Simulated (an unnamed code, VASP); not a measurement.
# HfAl3: results and run times by method

The system is a crystal of composition HfAl3.

Starting cell: 8 atoms, space group I4/mmm, edges of 8.993 Å, angles of 154.5°, 154.5° and 36.4°, 16.83 Å³ per atom. Relaxations of cell and atoms, run with the unnamed code. Settings: a 14×14×14 k mesh; no spin polarisation.

| Method | Basis | Relaxed volume (Å³/atom) | Gap (eV) | Wall time | Hardware | Notes |
| --- | --- | --- | --- | --- | --- | --- |
| PBE | PAW, 420 eV | 17.18 | none | 9.6 min | 1 thread, Arm Neoverse V2 | also fields on a grid |
| r²SCAN | PAW, 500 eV | 16.86 | none | 3.4 min | 4 threads, Arm Neoverse V1 |  |

No cost ratio is given, since the runs differ in hardware and settings.

Another cell: 8 atoms, space group I4/mmm, edges of 4.120, 4.120 and 9.351 Å, angles of 77.3°, 77.3° and 90°, 18.85 Å³ per atom. Single point with forces and stress, run with VASP 6.6.1. Settings: plane waves to 400 eV with PAW (Al, Hf_pv); a 3×3×3 k mesh; no spin polarisation; HSE06. Result: no gap, pressure −10.1 GPa, largest force 0.156 eV/Å.

Each step of the HSE06 run was launched with `mpirun -np 1 vasp_std > vasp.out`.

Each time is the wall time of a single run on a host shared with other jobs, which makes it rough. The unnamed code was a development build of December 2026, and later builds may differ in speed. The 3×3×3 mesh is coarse, and a denser one would cost more. The results hold for the settings shown, and need not be converged.
